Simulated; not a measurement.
# BaCo at 2 levels of theory: results, times and hardware

The system is a crystal of composition BaCo. A run at the r²SCAN level (2 atoms, 10×10×10 k mesh) took 2.4 min, on 2 threads of an Arm Neoverse V2. Every run below took under five minutes.

Cell: 2 atoms, space group Pm-3m, edges of 3.799 Å, angles of 90°, 27.41 Å³ per atom. Single points with forces, stress and populations, computed with an electronic-structure code. Settings: a 10×10×10 k mesh; spin-polarised. Hardware for each run: 2 threads of an Arm Neoverse V2.

| Method | Basis | Gap (eV) | Pressure (GPa) | Net moment (μB) | Wall time | Notes |
| --- | --- | --- | --- | --- | --- | --- |
| PBE | PAW, 420 eV | none | 0.0 | 1.13 | 8.7 s |  |
| r²SCAN | PAW, 500 eV | none | 2.0 | 1.16 | 2.4 min | also fields on a grid |

No cost ratio is given, since the runs differ in settings.

Starting cell: 2 atoms, space group Pm-3m, edges of 3.440 Å, angles of 90°, 20.35 Å³ per atom. Relaxation of cell and atoms, computed with an electronic-structure code. Further output: populations. Settings: plane waves to 500 eV with PAW; a 6×6×6 k mesh; spin-polarised. r²SCAN took 70 s on 1 thread of an Arm Neoverse V1. Result: relaxed volume 30.44 Å³/atom, no gap, net moment 1.36 μB.

The r²SCAN (single point) run was launched with `dft run input.yaml --threads 2 --pin off --max-ram 2662MiB --backend cpu --events-out ev --progress --plain --runs-dir out`.

Each time is the wall time of a single run on a host shared with other jobs, which makes it rough. The times of the program are those of a development build of December 2026. With spin, its times can include a search for a lower state. Some runs may not have reached the lowest state. The results hold for the settings shown, and need not be converged.
